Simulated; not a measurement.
# How long does CCSD(T) take for SiN4H8?

SiN4H8 (SMILES NN[SiH](N)N) has 13 atoms, and is taken here as neutral and with spin multiplicity 1. A run at the CCSD(T)/def2-SVP level (114 basis functions) finished in 42 s, on 2 threads of an AMD EPYC (Zen 3). Every run below took under a minute.

Neighbour distances: Si–N 1.73 to 1.74 Å, N–N 1.42 Å, Si–H 1.50 Å, N–H 1.01 to 1.02 Å. Single points, run with an electronic-structure code. Each one ran with 2 threads of an AMD EPYC (Zen 3).

| Method | Basis | Energy (hartree) | Correlation energy (hartree) | Wall time | Notes |
| --- | --- | --- | --- | --- | --- |
| MP2 | def2-TZVPP (278 functions) | −512.53494 | −0.98197 | 29 s | 9 frozen orbitals |
| CCSD(T) | def2-SVP (114 functions) | −512.02417 | −0.85289 | 42 s | 9 frozen orbitals |

No ratio is drawn from the two times, since the runs differ in settings.

Another geometry was used too. Neighbour distances: Si–N 1.73 to 1.74 Å, N–N 1.43 Å, Si–H 1.46 Å, N–H 1.01 to 1.02 Å. Single point, run with an electronic-structure code. Settings: def2-SVP (114 functions); no search from other starts. r²SCAN-D4 took 5.5 s on 2 threads of an AMD EPYC (Zen 3). Result: energy −512.94103 hartree.

The CCSD(T)/def2-SVP run was launched with `dft run input.yaml --threads 2 --pin off --max-ram 4350MiB --events-out events.jsonl --progress --plain --runs-dir runs`.

Times are wall-clock times, each measured once on a shared host, where other jobs can slow it. The program was a development build of December 2026, and later builds may differ in speed. Unless noted, its times include a search for a lower state from other starts. Results belong to these settings; their convergence is not shown here.
